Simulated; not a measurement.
# Timings for LaCo2Si2: PBE and r²SCAN

The system is a crystal of composition LaCo2Si2. A run at the r²SCAN level (5 atoms, 10×10×10 k mesh) took 2.9 min, on 4 threads of an Arm Neoverse V1.

Cell: 5 atoms, space group I4/mmm, edges of 5.838 Å, angles of 140.2°, 140.2° and 57.5°, 16.14 Å³ per atom. Single points with forces and stress, run with an electronic-structure code. Settings: a 10×10×10 k mesh. Each one ran with 4 threads of an Arm Neoverse V1.
- PBE (plane waves to 420 eV with PAW; no spin polarisation): 5.6 s; no gap, pressure 0.0 GPa, largest force 0.001 eV/Å
- r²SCAN (plane waves to 500 eV with PAW; spin-polarised; also populations and fields on a grid): 2.9 min; no gap, pressure −1.8 GPa, largest force 0.300 eV/Å, net moment 0.12 μB

No cost ratio is given, since the runs differ in settings.

The r²SCAN run was launched with `dft run input.yaml --threads 4 --pin off --max-ram 8192MiB --backend cpu --events-out ev --progress --plain --runs-dir out`.

Each time is the wall time of a single run on a host shared with other jobs, which makes it rough. The times of the program are those of a development build of December 2026. With spin, its times can include a search for a lower state. Some runs may not have reached the lowest state. Results belong to these settings; their convergence is not shown here.
